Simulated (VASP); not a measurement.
# The cost of calculations on Rb2LiBiF6

The system is a crystal of composition Rb2LiBiF6. A run at the r²SCAN level (10 atoms, 4×4×4 k mesh) took 13 min in VASP, with 1 MPI rank on an AMD EPYC (Zen 5).

Cell: 10 atoms, space group Fm-3m, edges of 6.260 Å, angles of 60°, 17.35 Å³ per atom. Single points with forces and stress, run with VASP 6.6.1. Settings: a 4×4×4 k mesh; no spin polarisation.

| Method | Basis | Gap (eV) | Pressure (GPa) | Largest force (eV/Å) | Wall time | Hardware |
| --- | --- | --- | --- | --- | --- | --- |
| PBEsol | PAW (Bi_d, F, Li_sv, Rb_sv), 750 eV | 4.88 | −2.6 | 0.137 | 4.3 min | 1 MPI rank, Intel Xeon Platinum 8481C (Sapphire Rapids) |
| r²SCAN | PAW (Bi_d, F, Li_sv, Rb_sv), 830 eV | 5.51 | −2.5 | 0.042 | 13 min | 1 MPI rank, AMD EPYC (Zen 5) |

No cost ratio is given, since the runs differ in hardware and settings. The time of r²SCAN includes a first step with PBE, which took 2.6 min.

Each step of the r²SCAN run was launched with `mpirun -np 1 vasp_std > vasp.out`.

Each time is the wall time of a single run on a shared host, where other jobs can slow it. Gaps are read on the k mesh, which can miss the band edges. Results belong to these settings; their convergence is not shown here.
